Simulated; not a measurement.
# What PBE and HSE06 cost for ThGeS

The system is a crystal of composition ThGeS. A run at the HSE06-D3(BJ) level (6 atoms, 6×6×6 k mesh) took 81 s, on 8 threads of an Arm Neoverse V2. Every run below took under five minutes.

Cell: 6 atoms, space group I4/mmm, edges of 8.972 Å, angles of 154.6°, 154.6° and 36.3°, 22.18 Å³ per atom. Single points with forces, stress and populations, computed with an electronic-structure code. Settings: plane waves to 420 eV with PAW; a 6×6×6 k mesh; no spin polarisation. Hardware for each run: 8 threads of an Arm Neoverse V2.

| Method | Gap (eV) | Pressure (GPa) | Largest force (eV/Å) | Wall time | Notes |
| --- | --- | --- | --- | --- | --- |
| PBE | none | 1.5 | 0.028 | 2.3 s | also fields on a grid |
| HF | 1.85 | 10.7 | 1.514 | 2.2 min | also DOS |
| HSE06-D3(BJ) | none | −4.4 | 0.407 | 81 s | also DOS and fields on a grid |

No ratio to PBE is drawn for HSE06-D3(BJ), since the runs differ in settings.

The HSE06-D3(BJ) run was launched with `dft run input.yaml --threads 8 --pin off --max-ram 12288MiB --backend cpu --events-out ev --progress --plain --runs-dir out`.

Times are wall-clock times, each measured once on a host shared with other jobs, which makes it rough. The times of the program are those of a development build of December 2026. Gaps are read on the k mesh, which can miss the band edges. The results hold for the settings shown, and need not be converged.
